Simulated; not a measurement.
C3H3B: results and run times by method

C3H3B has 7 atoms, and is taken here with a charge of +1 and with spin multiplicity 2. A run at the r²SCAN-D4/def2-SVP level (71 basis functions) finished in 7.5 s, on 1 thread of an AMD EPYC (Zen 3).

Neighbour distances: C–C 1.30 to 1.49 Å, B–C 1.37 Å, C–H 1.06 Å. No bond of normal length joins C3H2B and H, which come within 9.19 Å. Single points, computed with an electronic-structure code. Settings: unrestricted. Each run used 1 thread of an AMD EPYC (Zen 3).

Method     Basis                    Energy (hartree)  Wall time  Notes
r²SCAN-D4  def2-SVP (71 functions)  −140.13387        7.5 s      no search from other starts
HF         STO-3G (23 functions)    −137.75303        1.7 s

No cost ratio is given, since the runs differ in settings. ⟨S²⟩ of the unrestricted determinant reaches 1.76, against 0.75 for a pure spin state.

The r²SCAN-D4/def2-SVP run was launched with:
    dft run input.yaml --threads 1 --pin off --max-ram 2610MiB --events-out events.jsonl --progress --plain --runs-dir runs

Each time is the wall time of a single run on a shared host, where other jobs can slow it. The program was a development build of December 2026, and later builds may differ in speed. Unless noted, its times include a search for a lower state from other starts. The results hold for the settings shown, and need not be converged.
